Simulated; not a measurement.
# What PBE and CCSD(T) cost for C2H3NSi

C2H3NSi (SMILES C=[SiH]C#N) has 7 atoms, and is taken here as neutral and with spin multiplicity 1. A run at the CCSD(T)/def2-TZVPP level (177 basis functions) finished in 12 s, on 2 threads of an Intel Xeon 6975P-C (Granite Rapids). Every run below took under a minute.

Neighbour distances: Si–C 1.69 to 1.83 Å, C–N 1.15 Å, Si–H 1.47 Å, C–H 1.08 Å. Single points, computed with an electronic-structure code. Settings: def2-TZVPP (177 functions). Each one ran with 2 threads of an Intel Xeon 6975P-C (Granite Rapids).
- PBE-D4: 0.95 s; energy −421.94547 hartree
- r²SCAN-D4: 1.7 s; energy −422.15077 hartree
- B3LYP-D4: 1.2 s; energy −422.28879 hartree
- PBE0-D4: 1.4 s; energy −421.97182 hartree, HOMO–LUMO gap 4.99 eV
- ωB97M-V: 3.3 s; energy −422.18681 hartree
- CCSD(T) (8 frozen orbitals): 12 s; energy −421.53545 hartree, correlation energy −0.67224 hartree

With matching settings and hardware, ωB97M-V took about 1.9 times as long as r²SCAN-D4, and CCSD(T) about 6.8 times.

The CCSD(T) run was launched with `dft run in.yaml --threads 2 --pin off --events-out ev --progress --plain --max-ram 4352MiB`.

Each time is the wall time of a single run on a shared host, where other jobs can slow it. The times of the program are those of a development build of December 2026. Unless noted, its times include a search for a lower state from other starts. Results belong to these settings; their convergence is not shown here.
